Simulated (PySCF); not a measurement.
# Timings for C5H5ClOSe: PBE0 and B3LYP

C5H5ClOSe (SMILES COc1[se]ccc1Cl) has 13 atoms, and is taken here as neutral and with spin multiplicity 1. A TDDFT calculation at the B3LYP/def2-SVPD level (231 basis functions) took 37 s in PySCF, on 1 thread of an Arm Neoverse V2. Every run below took under five minutes.

Neighbour distances include: C–Se 1.86 to 1.88 Å, C–Cl 1.72 Å, C–O 1.33 to 1.40 Å, C–C 1.36 to 1.43 Å. TDDFT calculation with polarisability, computed with PySCF 2.14.0 (with in-house routines). Settings: def2-SVPD (231 functions); density fitting; continuum solvent, methanol. B3LYP (6 singlets) took 37 s on 1 thread of an Arm Neoverse V2. Result: lowest singlet excitation 4.37 eV, HOMO–LUMO gap 5.30 eV.

Another geometry was used too. Neighbour distances include: C–Se 1.86 to 1.89 Å, C–Cl 1.72 Å, C–O 1.34 to 1.40 Å, C–C 1.35 to 1.42 Å. TDDFT calculation with polarisability and fields on a grid, computed with PySCF 2.14.0 (with in-house routines). Settings: def2-SVPD (231 functions); density fitting. PBE0 (6 singlets and 2 triplets) took 60 s on 1 thread of an Arm Neoverse V2. Result: lowest singlet excitation 4.38 eV, HOMO–LUMO gap 5.68 eV.

Times are wall-clock times, each measured once on a host shared with other jobs, which makes it rough. Results belong to these settings; their convergence is not shown here.
